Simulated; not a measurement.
Timings for AlSiNH4O: HF and r²SCAN

AlSiNH4O (SMILES [OH][AlH][N]=[SiH2]) has 8 atoms, and is taken here as neutral and with spin multiplicity 1. A run at the r²SCAN-D4/def2-SVP level (84 basis functions) needed 2.3 s, on 2 threads of an Intel Xeon at 2.5 GHz (Skylake/Cascade Lake). Every run below took under ten seconds.

Neighbour distances include: Al–O 1.65 Å, Si–N 1.61 Å, Al–N 1.79 Å, Si–H 1.46 Å. Single points, run with an electronic-structure code. Hardware for each run: 2 threads of an Intel Xeon at 2.5 GHz (Skylake/Cascade Lake).

Method     Basis                    Energy (hartree)  HOMO–LUMO gap (eV)  Wall time  Notes
r²SCAN-D4  def2-SVP (84 functions)  −663.95211        3.39                2.3 s      no search from other starts
HF         STO-3G (32 functions)    −654.46110        –                   0.35 s

No cost ratio is given, since the runs differ in settings.

The r²SCAN-D4/def2-SVP run was launched with:
    dft run input.yaml --threads 2 --pin off --max-ram 4350MiB --events-out events.jsonl --progress --plain --runs-dir runs

Each time is the wall time of a single run on a shared host, where other jobs can slow it. The program was a development build of December 2026, and later builds may differ in speed. Unless noted, its times include a search for a lower state from other starts. Results belong to these settings; their convergence is not shown here.
